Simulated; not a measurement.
# Timings for C2H5ClSn: PBE0, CCSD(T) and more

C2H5ClSn (SMILES C[CH2][Sn][Cl]) has 9 atoms, and is taken here as neutral and with spin multiplicity 3, which need not be its ground state. A run at the CCSD(T)/def2-SVP level (97 basis functions) needed 26 s, on 2 threads of an Arm Neoverse V2. Every run below took under a minute.

Neighbour distances: Sn–Cl 2.44 Å, Sn–C 2.47 Å, C–C 1.50 Å, C–H 1.10 to 1.11 Å. Single points, run with an electronic-structure code. Settings: unrestricted; core potential. Each run used 2 threads of an Arm Neoverse V2.

| Method | Basis | Energy (hartree) | Correlation energy (hartree) | Wall time | Notes |
| --- | --- | --- | --- | --- | --- |
| MP2 | def2-TZVPP (224 functions) | −752.36598 | −0.81803 | 9.9 s | 11 frozen orbitals |
| CCSD(T) | def2-SVP (97 functions) | −751.85175 | −0.55723 | 26 s | 11 frozen orbitals |

No ratio is drawn from the two times, since the runs differ in settings.

Another geometry was used too. Neighbour distances: Sn–Cl 2.42 Å, Sn–C 2.23 Å, C–C 1.53 Å, C–H 1.10 to 1.11 Å. Single point, computed with an electronic-structure code. Settings: def2-TZVPD (221 functions); unrestricted; core potential. PBE0 took 9.0 s on 2 threads of an Arm Neoverse V2. Result: energy −753.50120 hartree.

The CCSD(T)/def2-SVP run was launched with `dft run input.yaml --threads 2 --pin off --max-ram 4350MiB --events-out events.jsonl --progress --plain --runs-dir runs`.

Each time is the wall time of a single run on a shared host, where other jobs can slow it. The times of the program are those of a development build of December 2026. Unless noted, its times include a search for a lower state from other starts. The results hold for the settings shown, and need not be converged.
